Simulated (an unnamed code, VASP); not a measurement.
# What r²SCAN cost for Tl2BiN3

The system is a crystal of composition Tl2BiN3. A relaxation of cell and atoms at the r²SCAN+rVV10 level (6 atoms, 12×12×4 k mesh) needed 2.4 h in VASP, with 1 MPI rank on an AMD EPYC (Zen 5).

Starting cell: 6 atoms, space group P-6m2, edges of 3.767, 3.767 and 9.536 Å, angles of 90°, 90° and 120°, 19.53 Å³ per atom. Relaxation of cell and atoms, run with VASP 6.6.1. Settings: plane waves to 660 eV with PAW (Bi_d, N, Tl_d); a 12×12×4 k mesh; no spin polarisation. r²SCAN+rVV10 took 2.4 h with 1 MPI rank on an AMD EPYC (Zen 5). Result: relaxed volume 19.91 Å³/atom, no gap.

The time of r²SCAN+rVV10 includes a first relaxation with PBE, which took 33 min.

Starting cell: 6 atoms, space group P-6m2, edges of 4.192, 4.192 and 7.834 Å, angles of 90°, 90° and 120°, 19.86 Å³ per atom. Relaxation of cell and atoms, computed with the unnamed code. Further output: fields on a grid. Settings: plane waves to 420 eV with PAW; a 6×6×4 k mesh; no spin polarisation; PBEsol. Result: relaxed volume 19.53 Å³/atom, no gap.

Each step of the r²SCAN+rVV10 run was launched with `mpirun -np 1 vasp_std > vasp.out`.

Times are wall-clock times, each measured once on a host shared with other jobs, which makes it rough. The results hold for the settings shown, and need not be converged.
